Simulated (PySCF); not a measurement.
# What BP86 and ωB97X cost for C2H4F2KO

C2H4F2KO has 10 atoms, and is taken here with a charge of +1 and with spin multiplicity 1. A run at the ωB97X-D3(BJ)/def2-TZVP level (212 basis functions) finished in 15 s in PySCF, on 1 thread of an Arm Neoverse V1. Every run below took under a minute.

Neighbour distances include: K–F 2.73 to 2.96 Å, K–O 2.88 Å, K–C 3.07 Å, C–F 1.35 to 1.36 Å. Single points, computed with PySCF 2.14.0 (with in-house routines). Settings: density fitting. Each one ran with 1 thread of an Arm Neoverse V1.

| Method | Basis | Energy (hartree) | HOMO–LUMO gap (eV) | Wall time | Notes |
| --- | --- | --- | --- | --- | --- |
| BP86 | 6-31G* (110 functions) | −953.29995 | 6.60 | 9.0 s |  |
| ωB97X-D3(BJ) | def2-TZVP (212 functions) | −953.51879 | 12.43 | 15 s | also fields on a grid |

No cost ratio is given, since the runs differ in settings.

Times are wall-clock times, each measured once on a shared host, where other jobs can slow it. Results belong to these settings; their convergence is not shown here.
